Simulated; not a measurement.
# How long does CCSD(T) take for CHClGeN?

CHClGeN (SMILES N#[C][GeH][Cl]) has 5 atoms, and is taken here as neutral and with spin multiplicity 4, which need not be its ground state. A run at the CCSD(T)/STO-3G level (38 basis functions) needed 3.2 s, on 4 threads of an Intel Xeon at 2.6 GHz.

Neighbour distances: Ge–Cl 2.22 Å, Ge–C 2.20 Å, C–N 1.11 Å, Ge–H 1.85 Å. The geometry need not be a minimum. Single point, run with an electronic-structure code. Settings: STO-3G (38 functions); unrestricted. CCSD(T) (16 frozen orbitals) took 3.2 s on 4 threads of an Intel Xeon at 2.6 GHz. Result: energy −2597.93743 hartree, correlation energy −0.17864 hartree.

The T1 diagnostic reaches 0.066, so coupled cluster is less dependable here than usual.

Another geometry was used too. Neighbour distances: Ge–Cl 2.14 Å, Ge–C 1.92 Å, C–N 1.18 Å, Ge–H 1.61 Å. The geometry need not be a minimum. Single point, computed with an electronic-structure code. Settings: def2-TZVP (153 functions); unrestricted. PBE-D4 took 17 s on 4 threads of an Intel Xeon at 2.6 GHz. Result: energy −2629.88348 hartree.

The CCSD(T)/STO-3G run was launched with `dft run in.yaml --threads 4 --pin off --events-out ev --progress --plain --max-ram 10444MiB`.

Times are wall-clock times, each measured once on a host shared with other jobs, which makes it rough. The program was a development build of December 2026, and later builds may differ in speed. Unless noted, its times include a search for a lower state from other starts. Results belong to these settings; their convergence is not shown here.
